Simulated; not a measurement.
What PBE and CCSD(T) cost for SiH3O

SiH3O has 5 atoms, and is taken here with a charge of +1 and with spin multiplicity 3, which need not be its ground state. A run at the CCSD(T)/def2-QZVPP level (217 basis functions) needed 8.5 s, on one NVIDIA H100 GPU and 1 thread of an AMD EPYC 7R13 (Zen 3). Every run below took under five minutes.

Neighbour distances: Si–O 1.66 Å, Si–H 1.49 Å. Single points, run with an electronic-structure code.

Method    Basis                       Energy (hartree)  Correlation energy (hartree)  Wall time  Hardware                                           Notes
LDA       cc-pVDZ (47 functions)      −364.31237        –                             0.54 s     1 thread, Arm Neoverse V2                          unrestricted
PBE       cc-pVDZ (47 functions)      −365.82180        –                             1.1 s      1 thread, Arm Neoverse V2                          unrestricted
r²SCAN    cc-pVDZ (47 functions)      −365.98781        –                             1.8 s      1 thread, AMD EPYC 7R13 (Zen 3)                    unrestricted
HF        cc-pVDZ (47 functions)      −365.12492        –                             0.78 s     1 thread, Arm Neoverse V2                          unrestricted
B3LYP     cc-pVDZ (47 functions)      −366.07040        –                             1.5 s      1 thread, Arm Neoverse V2                          unrestricted
r²SCAN0   cc-pVDZ (47 functions)      −365.96464        –                             3.9 s      1 thread, Arm Neoverse V2                          unrestricted
ωB97M-V   cc-pVDZ (47 functions)      −365.98499        –                             5.0 s      1 thread, AMD EPYC 7R13 (Zen 3)                    unrestricted
B2PLYP    cc-pVDZ (47 functions)      −365.84791        –                             3.4 s      1 thread, Arm Neoverse V2                          6 frozen orbitals; unrestricted
MP2       6-31G (28 functions)        −365.13983        −0.11286                      0.42 s     1 thread, Arm Neoverse V2                          6 frozen orbitals; unrestricted; also forces
RPA@PBE   cc-pVDZ (47 functions)      −365.54491        −0.48605                      1.5 s      1 thread, Arm Neoverse V2                          6 frozen orbitals; unrestricted
CCSD(T)   def2-TZVPP (115 functions)  −365.50612        −0.33061                      3.6 s      1 × NVIDIA H100 + 1 thread, AMD EPYC 7R13 (Zen 3)  6 frozen orbitals; unrestricted
CCSD(T)   def2-QZVPP (217 functions)  −365.54063        −0.35236                      8.5 s      1 × NVIDIA H100 + 1 thread, AMD EPYC 7R13 (Zen 3)  6 frozen orbitals; unrestricted
CCSDT(Q)  cc-pVDZ (47 functions)      −365.39525        −0.27032                      38 s       1 thread, Arm Neoverse V2                          6 frozen orbitals; unrestricted
CCSDTQ    STO-3G (17 functions)       −360.99230        −0.08279                      1.7 min    1 thread, Arm Neoverse V2                          6 frozen orbitals; restricted open-shell; also forces

No ratio to PBE/cc-pVDZ is drawn for the higher levels, because of different hardware or settings or searches for a lower state. The T1 diagnostic reaches 0.076, so coupled cluster is less dependable here than usual.

The CCSD(T)/def2-QZVPP run was launched with:
    dft run in.yaml --threads 1 --pin off --events-out ev --progress --plain --max-ram 24576MiB --backend cuda --devices 0, --max-vram 18GiB

Times are wall-clock times, each measured once on a shared host, where other jobs can slow it. Other jobs may have used the GPU too. The times of the program are those of a development build of December 2026. Unless noted, its times include a search for a lower state from other starts. Results belong to these settings; their convergence is not shown here.
